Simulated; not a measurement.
# ScW at 2 levels of theory: results, times and hardware

The system is a crystal of composition ScW. A run at the r²SCAN level (8 atoms, 12×12×2 k mesh) finished in 88 s, on 1 thread of an Intel Xeon at 2.7 GHz. Every run below took under five minutes.

Starting cell: 8 atoms, space group Cmme, edges of 2.862, 2.862 and 19.775 Å, angles of 90°, 90° and 109.9°, 19.04 Å³ per atom. Relaxation of cell and atoms, run with an electronic-structure code. Settings: plane waves to 420 eV with PAW; a 12×12×2 k mesh; no spin polarisation. PBE took 4.8 min on 1 thread of an Intel Xeon at 2.7 GHz. Result: relaxed volume 19.10 Å³/atom, no gap.

Another cell: 8 atoms, space group Cmme, edges of 2.870, 2.870 and 19.739 Å, angles of 90°, 90° and 110°, 19.10 Å³ per atom. Single point with forces and stress, run with an electronic-structure code. Settings: plane waves to 500 eV with PAW; a 12×12×2 k mesh; no spin polarisation. r²SCAN took 88 s on 1 thread of an Intel Xeon at 2.7 GHz. Result: no gap, pressure −1.5 GPa, largest force 0.124 eV/Å.

The r²SCAN run was launched with `dft run input.yaml --threads 1 --pin off --max-ram 2560MiB --backend cpu --events-out ev --progress --plain --runs-dir out`.

Times are wall-clock times, each measured once on a host shared with other jobs, which makes it rough. The times of the program are those of a development build of December 2026. The results hold for the settings shown, and need not be converged.
